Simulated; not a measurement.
How long does HSE06 take for Th2Au?

The system is a crystal of composition Th2Au. A run at the HSE06 level (6 atoms, 6×6×6 k mesh) took 4.2 min, on 4 threads of an Arm Neoverse V1.

Cell: 6 atoms, space group I4/mcm, edges of 6.093 Å, angles of 103.9°, 103.9° and 121.2°, 28.09 Å³ per atom. Single points with forces and stress, computed with an electronic-structure code. Settings: no spin polarisation.

Method  Basis        k mesh  Gap (eV)  Pressure (GPa)  Largest force (eV/Å)  Wall time  Hardware                    Notes
PBE     PAW, 420 eV  5×5×5   none      −0.2            0.026                 6.1 s      4 threads, Arm Neoverse N1
r²SCAN  PAW, 500 eV  6×6×6   none      −0.5            0.004                 13 s       4 threads, Arm Neoverse V1  also populations and fields on a grid
HSE06   PAW, 420 eV  6×6×6   none      −0.3            0.070                 4.2 min    4 threads, Arm Neoverse V1  also populations and fields on a grid

No ratio to PBE is drawn for r²SCAN or HSE06, since the runs differ in hardware and settings.

Starting cell: 6 atoms, space group I4/mcm, edges of 6.070 Å, angles of 104°, 104° and 121.1°, 27.79 Å³ per atom. Relaxations at fixed volume, run with an electronic-structure code. Settings: a 6×6×6 k mesh; no spin polarisation. Each one ran with 8 threads of an Arm Neoverse V2.

Method        Basis        Gap (eV)  Wall time
PBEsol        PAW, 420 eV  none      8.2 s
r²SCAN+rVV10  PAW, 500 eV  none      19 s

No cost ratio is given, since the runs differ in settings.

The HSE06 run was launched with:
    dft run input.yaml --threads 4 --pin off --max-ram 6144MiB --backend cpu --events-out ev --progress --plain --runs-dir out

Times are wall-clock times, each measured once on a host shared with other jobs, which makes it rough. The times of the program are those of a development build of December 2026. The results hold for the settings shown, and need not be converged.
